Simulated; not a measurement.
# What HF and r²SCAN cost for C4H3

C4H3 (SMILES [CH][CH].[C][CH]) has 7 atoms, and is taken here as neutral and with spin multiplicity 2. A run at the r²SCAN-D4/def2-SVP level (71 basis functions) needed 5.8 s, on 1 thread of an Intel Xeon at 2.5 GHz (Skylake/Cascade Lake). Every run below took under ten seconds.

Neighbour distances: C–C 1.19 to 1.20 Å, C–H 1.05 to 1.06 Å. No bond of normal length joins C2H2 and C2H, which come within 2.30 Å. Single points, computed with an electronic-structure code. Settings: unrestricted. Each one ran with 1 thread of an Intel Xeon at 2.5 GHz (Skylake/Cascade Lake).

| Method | Basis | Energy (hartree) | Wall time | Notes |
| --- | --- | --- | --- | --- |
| r²SCAN-D4 | def2-SVP (71 functions) | −153.71622 | 5.8 s | no search from other starts |
| HF | STO-3G (23 functions) | −151.04730 | 3.3 s |  |

No cost ratio is given, since the runs differ in settings. ⟨S²⟩ of the unrestricted determinant reaches 1.30, against 0.75 for a pure spin state. A busy host probably lengthened the run of HF/STO-3G.

The r²SCAN-D4/def2-SVP run was launched with `dft run input.yaml --threads 1 --pin off --max-ram 2610MiB --events-out events.jsonl --progress --plain --runs-dir runs`.

Each time is the wall time of a single run on a host shared with other jobs, which makes it rough. The times of the program are those of a development build of December 2026. Unless noted, its times include a search for a lower state from other starts. The results hold for the settings shown, and need not be converged.
